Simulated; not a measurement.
How long does r²SCAN take for Cu6As?

Cu6As has 7 atoms, and is taken here with a charge of −1 and with spin multiplicity 3, which need not be its ground state. A run at the r²SCAN-D4/def2-SVP level (218 basis functions) finished in 67 s, on 4 threads of an Arm Neoverse N1, building on an earlier run. Every run below took under five minutes.

Neighbour distances: Cu–As 2.41 to 2.61 Å, Cu–Cu 2.41 to 2.69 Å. Single points, run with an electronic-structure code. Settings: def2-SVP (218 functions); unrestricted; no search from other starts. Hardware for each run: 4 threads of an Arm Neoverse N1.

Method     Energy (hartree)  Wall time  Notes
PBE-D4     −12075.76594      40 s
r²SCAN-D4  −12077.48778      67 s       started from an earlier run

No ratio is drawn from the two times, since the runs differ in settings. The highest filled level lies above zero in at least one run, where the extra charge is then held only by the finite basis.

The r²SCAN-D4 run was launched with:
    dft run in.yaml --threads 4 --pin off --events-out ev --progress --plain --max-ram 4787MiB

Each time is the wall time of a single run on a shared host, where other jobs can slow it. The times of the program are those of a development build of December 2026. The results hold for the settings shown, and need not be converged.
